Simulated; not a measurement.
# How long does PBE0 take for Mo3O6?

Mo3O6 has 9 atoms, and is taken here with a charge of +1 and with spin multiplicity 2. A run at the PBE0-D4/def2-TZVP level (306 basis functions) took 62 s, on 4 threads of an Arm Neoverse V2, building on an earlier run.

Neighbour distances: Mo–Mo 2.43 to 2.78 Å, Mo–O 1.67 to 2.13 Å, O–O 1.47 Å. Single points, run with an electronic-structure code. Settings: def2-TZVP (306 functions); unrestricted; no search from other starts; core potential; started from an earlier run. Hardware for each run: 4 threads of an Arm Neoverse V2.

| Method | Energy (hartree) | Wall time | Notes |
| --- | --- | --- | --- |
| PBE-D4 | −655.79257 | 14 s | also forces |
| r²SCAN-D4 | −656.00208 | 71 s |  |
| PBE0-D4 | −655.53463 | 62 s |  |

No ratio to PBE-D4 is drawn for r²SCAN-D4 or PBE0-D4, since the runs differ in settings. ⟨S²⟩ of the unrestricted determinant reaches 1.04, against 0.75 for a pure spin state.

The PBE0-D4 run was launched with `dft run in.yaml --threads 4 --pin off --events-out ev --progress --plain --max-ram 6963MiB`.

Each time is the wall time of a single run on a host shared with other jobs, which makes it rough. The program was a development build of December 2026, and later builds may differ in speed. The results hold for the settings shown, and need not be converged.
